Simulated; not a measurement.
# The cost of calculations on Cs3Ti

The system is a crystal of composition Cs3Ti. A relaxation of cell and atoms at the r²SCAN level (4 atoms, 8×8×8 k mesh) took 8.6 min, on 1 thread of an Arm Neoverse V2.

Starting cell: 4 atoms, space group Pm-3m, edges of 5.755 Å, angles of 90°, 47.66 Å³ per atom. Relaxations of cell and atoms, computed with an electronic-structure code. Settings: an 8×8×8 k mesh; no spin polarisation.

| Method | Basis | Relaxed volume (Å³/atom) | Gap (eV) | Wall time | Hardware | Notes |
| --- | --- | --- | --- | --- | --- | --- |
| PBE | PAW, 420 eV | 114.74 | none | 10 min | 1 thread, Arm Neoverse N1 | also fields on a grid |
| r²SCAN | PAW, 500 eV | 114.84 | none | 8.6 min | 1 thread, Arm Neoverse V2 |  |

No cost ratio is given, since the runs differ in hardware and settings.

The r²SCAN run was launched with `dft run input.yaml --threads 1 --pin off --max-ram 2560MiB --backend cpu --events-out ev --progress --plain --runs-dir out`.

Each time is the wall time of a single run on a host shared with other jobs, which makes it rough. The program was a development build of December 2026, and later builds may differ in speed. The results hold for the settings shown, and need not be converged.
